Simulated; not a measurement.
# What HF and r²SCAN cost for CH5AlBeSn

CH5AlBeSn has 9 atoms, and is taken here as neutral and with spin multiplicity 1. A run at the r²SCAN-D4/def2-SVP level (92 basis functions) took 4.8 s, on 1 thread of an Intel Xeon at 2.5 GHz (Skylake/Cascade Lake). Every run below took under ten seconds.

Neighbour distances include: Sn–C 2.27 Å, Al–C 2.01 Å, Be–Al 2.30 Å, Sn–H 1.83 Å. Single points, computed with an electronic-structure code. Hardware for each run: 1 thread of an Intel Xeon at 2.5 GHz (Skylake/Cascade Lake).

| Method | Basis | Energy (hartree) | Wall time | Notes |
| --- | --- | --- | --- | --- |
| r²SCAN-D4 | def2-SVP (92 functions) | −512.37545 | 4.8 s | no search from other starts; core potential |
| HF | STO-3G (51 functions) | −6256.98312 | 2.3 s |  |

No cost ratio is given, since the runs differ in settings.

The r²SCAN-D4/def2-SVP run was launched with `dft run input.yaml --threads 1 --pin off --max-ram 2610MiB --events-out events.jsonl --progress --plain --runs-dir runs`.

Times are wall-clock times, each measured once on a host shared with other jobs, which makes it rough. The program was a development build of December 2026, and later builds may differ in speed. Unless noted, its times include a search for a lower state from other starts. The results hold for the settings shown, and need not be converged.
